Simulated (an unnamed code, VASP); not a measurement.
What PBE and B3LYP cost for Ba

The system is a crystal of composition Ba. A run at the B3LYP level (1 atom, 6×6×6 k mesh) took 15 s in the unnamed code, on one NVIDIA H100 GPU and 2 threads of an AMD EPYC 7R13 (Zen 3).

Cell: 1 atom, space group Im-3m, edges of 4.347 Å, angles of 109.5°, 63.25 Å³ per atom. Single points with forces and stress, run with the unnamed code. Settings: no spin polarisation.

Method  Basis                         k mesh    Gap (eV)  Pressure (GPa)  Wall time  Hardware                                            Notes
PBE     PAW (an earlier set), 420 eV  23×23×23  none      0.0             3.3 s      4 threads, Arm Neoverse V1
r²SCAN  PAW, 500 eV                   10×10×10  none      0.2             5.2 s      4 threads, Arm Neoverse V1                          also fields on a grid and analysis of states
B3LYP   PAW (an earlier set), 420 eV  6×6×6     none      0.7             15 s       1 × NVIDIA H100 + 2 threads, AMD EPYC 7R13 (Zen 3)
HSE06   PAW (an earlier set), 420 eV  6×6×6     none      0.6             18 s       1 × NVIDIA H100 + 2 threads, AMD EPYC 7R13 (Zen 3)
PBE0    PAW (an earlier set), 420 eV  6×6×6     none      0.5             16 s       1 × NVIDIA H100 + 2 threads, AMD EPYC 7R13 (Zen 3)

No ratio to PBE is drawn for the higher levels, since the runs differ in hardware or settings.

The starting cell is the same as above. Relaxations of cell and atoms, computed with VASP 6.6.1. Settings: a 15×15×15 k mesh; no spin polarisation.

Method  Basis                Relaxed volume (Å³/atom)  Gap (eV)  Hardware
PBE     PAW (Ba_sv), 500 eV  63.49                     none      1 MPI rank, Intel Xeon 6975P-C (Granite Rapids)
r²SCAN  PAW (Ba_sv), 550 eV  65.30                     none      1 MPI rank, AMD EPYC (Zen 5)

Each step of the r²SCAN (VASP) run was launched with:
    mpirun -np 1 vasp_std > vasp.out

Each time is the wall time of a single run on a shared host, where other jobs can slow it. Other jobs may have used the GPU too. The unnamed code was a development build of December 2026, and later builds may differ in speed. The results hold for the settings shown, and need not be converged.
